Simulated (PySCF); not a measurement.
# C9H5F3: results and run times by method

C9H5F3 (SMILES C#CC1=CC(C(F)(F)F)=CC1=C) has 17 atoms, and is taken here as neutral and with spin multiplicity 1. A run at the B3LYP/def2-SVP level (193 basis functions) needed 16 s in PySCF, on 1 thread of an Arm Neoverse V1. Every run below took under a minute.

Neighbour distances: C–F 1.34 to 1.35 Å, C–C 1.20 to 1.49 Å, C–H 1.05 to 1.08 Å. Single point, computed with PySCF 2.14.0 (with in-house routines). Settings: def2-SVP (193 functions); density fitting; continuum solvent, chloroform. B3LYP took 16 s on 1 thread of an Arm Neoverse V1. Result: energy −644.91351 hartree, HOMO–LUMO gap 3.63 eV, dipole 3.85 D.

The geometry is the same as above. NMR calculation, run with PySCF 2.14.0 (with in-house routines). Settings: pcSseg-1 (229 functions); density fitting; continuum solvent, chloroform. KT3 took 33 s on 1 thread of an Arm Neoverse V1. Result: mean C shielding 66.8 ppm, mean H shielding 25.62 ppm, HOMO–LUMO gap 2.24 eV.

Each time is the wall time of a single run on a host shared with other jobs, which makes it rough. The results hold for the settings shown, and need not be converged.
